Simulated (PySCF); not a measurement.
How long does PBE0 take for AlSi2H8O5Br?

AlSi2H8O5Br has 17 atoms, and is taken here as neutral and with spin multiplicity 1. An NMR calculation at the PBE0/pcSseg-1 level (238 basis functions) finished in 3.6 min in PySCF, on 1 thread of an Intel Xeon at 2.7 GHz. Every run below took under five minutes.

Neighbour distances include: Al–Br 2.27 Å, Si–O 1.58 to 1.69 Å, Al–O 1.64 to 1.95 Å, Si–H 1.45 to 1.46 Å. NMR calculations, run with PySCF 2.14.0 (with in-house routines). Settings: density fitting. Hardware for each run: 1 thread of an Intel Xeon at 2.7 GHz.

Method  Basis                     Mean H shielding (ppm)  HOMO–LUMO gap (eV)  Wall time  Notes
B3LYP   6-31G* (172 functions)    28.47                   7.11                1.7 min
PBE0    pcSseg-1 (238 functions)  27.46                   7.57                3.6 min    also field gradients

No ratio is drawn from the two times, since the runs differ in settings.

Each time is the wall time of a single run on a shared host, where other jobs can slow it. The results hold for the settings shown, and need not be converged.
